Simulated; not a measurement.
# The cost of calculations on C6H4BCl

C6H4BCl (SMILES C#CC1=CBC=C1Cl) has 12 atoms, and is taken here as neutral and with spin multiplicity 1. A run at the r²SCAN-D4/def2-SVP level (136 basis functions) needed 1.7 s, on 2 threads of an Intel Xeon 6975P-C (Granite Rapids).

Neighbour distances include: C–Cl 1.71 Å, C–C 1.20 to 1.51 Å, B–C 1.56 to 1.57 Å, C–H 1.05 to 1.08 Å. Single points, computed with an electronic-structure code. Each one ran with 2 threads of an Intel Xeon 6975P-C (Granite Rapids).

| Method | Basis | Energy (hartree) | HOMO–LUMO gap (eV) | Wall time | Notes |
| --- | --- | --- | --- | --- | --- |
| r²SCAN-D4 | def2-SVP (136 functions) | −715.45007 | 1.76 | 1.7 s | no search from other starts |
| HF | STO-3G (48 functions) | −705.55164 | – | 0.22 s |  |

No cost ratio is given, since the runs differ in settings.

The r²SCAN-D4/def2-SVP run was launched with `dft run input.yaml --threads 2 --pin off --max-ram 5220MiB --events-out events.jsonl --progress --plain --runs-dir runs`.

Times are wall-clock times, each measured once on a shared host, where other jobs can slow it. The times of the program are those of a development build of December 2026. Unless noted, its times include a search for a lower state from other starts. The results hold for the settings shown, and need not be converged.
